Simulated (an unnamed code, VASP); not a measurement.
# How long does r²SCAN take for NaPt3O4?

The system is a crystal of composition NaPt3O4. A relaxation of cell and atoms at the r²SCAN level (16 atoms, 6×6×6 k mesh) finished in 24 s in the unnamed code, on 6 threads of an Intel Xeon Platinum 8488C (Sapphire Rapids).

Starting cell: 16 atoms, space group Pm-3n, edges of 5.689 Å, angles of 90°, 11.51 Å³ per atom. Relaxation of cell and atoms, run with the unnamed code. Settings: plane waves to 500 eV with PAW (an earlier set); a 6×6×6 k mesh; no spin polarisation. r²SCAN took 24 s on 6 threads of an Intel Xeon Platinum 8488C (Sapphire Rapids). Result: relaxed volume 11.59 Å³/atom, no gap.

Another cell: 16 atoms, space group Pm-3n, edges of 5.746 Å, angles of 90°, 11.86 Å³ per atom. Single point, run with VASP 6.6.1. Settings: plane waves to 520 eV with PAW (Na_pv, O, Pt); a 3×3×3 k mesh; no spin polarisation; PBE. Result: no gap, pressure 0.6 GPa.

The r²SCAN run was launched with `dft run input.yaml --threads 6 --pin off --max-ram 14336MiB --backend cpu --events-out ev --progress --plain --runs-dir out`.

Each time is the wall time of a single run on a host shared with other jobs, which makes it rough. The times of the unnamed code are those of a development build of December 2026. Results belong to these settings; their convergence is not shown here.
